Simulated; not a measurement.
# How long does r²SCAN take for Na2NiO2?

The system is a crystal of composition Na2NiO2. A run at the r²SCAN+U level (10 atoms, 8×8×3 k mesh) finished in 8.5 s, on 4 threads of an AMD EPYC 9R45 (Zen 5).

Cell: 10 atoms, space group Cmc2_1, edges of 5.262, 5.262 and 8.280 Å, angles of 90°, 90° and 148.9°, 11.84 Å³ per atom. Single points with forces and stress, computed with an electronic-structure code.
- PBE-D3(BJ)+U (plane waves to 420 eV with PAW; 6×6×2 mesh; U = 6.2 eV on Ni; spin-polarised; also populations): 33 s on 2 threads of an Arm Neoverse V2; gap 2.62 eV, pressure 0.0 GPa, largest force 0.552 eV/Å
- r²SCAN+U (plane waves to 500 eV with PAW (an earlier set); 8×8×3 mesh; U = 2.5 eV on Ni; no spin polarisation; also fields on a grid): 8.5 s on 4 threads of an AMD EPYC 9R45 (Zen 5); gap 2.33 eV, pressure −1.5 GPa, largest force 0.433 eV/Å

No ratio is drawn from the two times, since the runs differ in hardware and settings.

The r²SCAN+U run was launched with `dft run input.yaml --threads 4 --pin off --max-ram 10240MiB --backend cpu --events-out ev --progress --plain --runs-dir out`.

Times are wall-clock times, each measured once on a shared host, where other jobs can slow it. The times of the program are those of a development build of December 2026. Gaps are read on the k mesh, which can miss the band edges. Some runs may not have reached the lowest state. The results hold for the settings shown, and need not be converged.
